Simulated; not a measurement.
# CH3Si2: results and run times by method

CH3Si2 (SMILES C#[Si][SiH-2].[H+]) has 6 atoms, and is taken here with a charge of −1 and with spin multiplicity 1. A run at the r²SCAN-D4/def2-SVPD level (92 basis functions) needed 1.3 s, on 1 thread of an Intel Xeon 6975P-C (Granite Rapids). Every run below took under ten seconds.

Neighbour distances: Si–Si 2.22 Å, Si–C 1.71 Å, Si–H 1.55 Å, C–H 1.08 Å. No bond of normal length joins CH2Si2 and H, which come within 1.93 Å. Single points, run with an electronic-structure code. Each run used 1 thread of an Intel Xeon 6975P-C (Granite Rapids).
- r²SCAN-D4 (def2-SVPD, 92 functions; no search from other starts): 1.3 s; energy −618.48537 hartree, HOMO–LUMO gap 3.01 eV
- HF (STO-3G, 26 functions): 0.10 s; energy −609.89111 hartree

No cost ratio is given, since the runs differ in settings.

The r²SCAN-D4/def2-SVPD run was launched with `dft run input.yaml --threads 1 --pin off --max-ram 2610MiB --events-out events.jsonl --progress --plain --runs-dir runs`.

Times are wall-clock times, each measured once on a shared host, where other jobs can slow it. The program was a development build of December 2026, and later builds may differ in speed. Unless noted, its times include a search for a lower state from other starts. The results hold for the settings shown, and need not be converged.
